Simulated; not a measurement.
CH8OSSi2: results and run times by method

CH8OSSi2 (SMILES O[SiH2]SC[SiH3]) has 13 atoms, and is taken here as neutral and with spin multiplicity 1. A run at the CCSD(T)/def2-TZVPP level (300 basis functions) finished in 6.6 min, on 4 threads of an Arm Neoverse V1. Every run below took under ten minutes.

Neighbour distances include: Si–S 2.14 Å, Si–O 1.64 Å, C–S 1.83 Å, Si–C 1.88 Å. Single points, run with an electronic-structure code. Hardware for each run: 4 threads of an Arm Neoverse V1.

Method     Basis                       Energy (hartree)  Correlation energy (hartree)  HOMO–LUMO gap (eV)  Dipole (D)  Wall time  Notes
PBE-D4     def2-TZVPP (300 functions)  −1094.85867       –                             4.53                1.98        4.2 s      also forces
r²SCAN-D4  def2-TZVPP (300 functions)  −1095.32665       –                             5.08                2.06        8.5 s      also forces
PBE0-D4    def2-TZVPP (300 functions)  −1094.96007       –                             6.59                –           6.0 s
ωB97M-V    def2-TZVPP (300 functions)  −1095.34694       –                             10.52               2.03        21 s       also forces
ωB97X-V    def2-TZVPP (300 functions)  −1095.28076       –                             10.96               –           14 s
B2PLYP     def2-TZVPP (300 functions)  −1095.00771       –                             –                   –           10 s       17 frozen orbitals
MP2        def2-QZVPP (564 functions)  −1093.88712       −0.91238                      –                   –           57 s       17 frozen orbitals
CCSD(T)    def2-TZVPP (300 functions)  −1093.88403       −0.94460                      –                   –           6.6 min    17 frozen orbitals

With matching settings and hardware, r²SCAN-D4/def2-TZVPP took about 2.0 times as long as PBE-D4/def2-TZVPP, and ωB97M-V/def2-TZVPP about 5.0 times. No ratio to PBE-D4/def2-TZVPP is drawn for the other higher levels, since the runs differ in settings.

The CCSD(T)/def2-TZVPP run was launched with:
    dft run in.yaml --threads 4 --pin off --events-out ev --progress --plain --max-ram 10444MiB

Times are wall-clock times, each measured once on a host shared with other jobs, which makes it rough. The program was a development build of December 2026, and later builds may differ in speed. Unless noted, its times include a search for a lower state from other starts. Results belong to these settings; their convergence is not shown here.
